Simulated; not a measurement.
# SnH3SO at 6 levels of theory: results, times and hardware

SnH3SO has 6 atoms, and is taken here with a charge of −1 and with spin multiplicity 1. A run at the CCSD(T)/def2-TZVPPD level (198 basis functions) took 1.9 min, on 2 threads of an Arm Neoverse V1.

Neighbour distances: Sn–S 2.61 Å, Sn–O 1.86 Å, S–H 1.34 Å, H–H 0.75 Å. No bond of normal length joins SnHSO and H2, which come within 2.94 Å. Single points, run with an electronic-structure code. Settings: def2-TZVPPD (198 functions); core potential. Each run used 2 threads of an Arm Neoverse V1.

| Method | Energy (hartree) | Correlation energy (hartree) | HOMO–LUMO gap (eV) | Wall time | Notes |
| --- | --- | --- | --- | --- | --- |
| PBE-D4 | −689.39095 | – | – | 2.5 s |  |
| r²SCAN-D4 | −689.65042 | – | – | 5.5 s |  |
| B3LYP-D4 | −689.74223 | – | – | 3.6 s |  |
| PBE0-D4 | −689.41412 | – | 4.08 | 3.3 s |  |
| ωB97M-V | −689.52824 | – | – | 11 s |  |
| CCSD(T) | −688.39290 | −0.83858 | – | 1.9 min | 10 frozen orbitals |

On like hardware and at like settings, r²SCAN-D4 took about 2.2 times as long as PBE-D4, ωB97M-V about 4.3 times and CCSD(T) about 46 times.

The CCSD(T) run was launched with `dft run in.yaml --threads 2 --pin off --events-out ev --progress --plain --max-ram 4352MiB`.

Times are wall-clock times, each measured once on a host shared with other jobs, which makes it rough. The program was a development build of December 2026, and later builds may differ in speed. Unless noted, its times include a search for a lower state from other starts. Results belong to these settings; their convergence is not shown here.
